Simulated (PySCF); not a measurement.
# C6H9Cl2FO at 2 levels of theory: results, times and hardware

C6H9Cl2FO (SMILES CC(CF)C(=O)CC(Cl)Cl) has 19 atoms, and is taken here as neutral and with spin multiplicity 1. An NMR calculation at the PBE0/6-31G* level (166 basis functions) needed 24 s in PySCF, on 1 thread of an AMD EPYC 7B13 (Zen 3). Every run below took under five minutes.

Neighbour distances include: C–Cl 1.78 Å, C–F 1.37 Å, C–O 1.20 Å, C–C 1.51 to 1.54 Å. NMR calculations, run with PySCF 2.14.0 (with in-house routines). Settings: density fitting. Each one ran with 1 thread of an AMD EPYC 7B13 (Zen 3).

| Method | Basis | Mean C shielding (ppm) | Mean H shielding (ppm) | HOMO–LUMO gap (eV) | Wall time |
| --- | --- | --- | --- | --- | --- |
| KT3 | cc-pVDZ (193 functions) | 114.8 | 28.62 | 4.18 | 63 s |
| PBE0 | 6-31G* (166 functions) | 117.0 | 29.16 | 6.69 | 24 s |

No cost ratio is given, since the runs differ in settings.

Each time is the wall time of a single run on a shared host, where other jobs can slow it. Results belong to these settings; their convergence is not shown here.
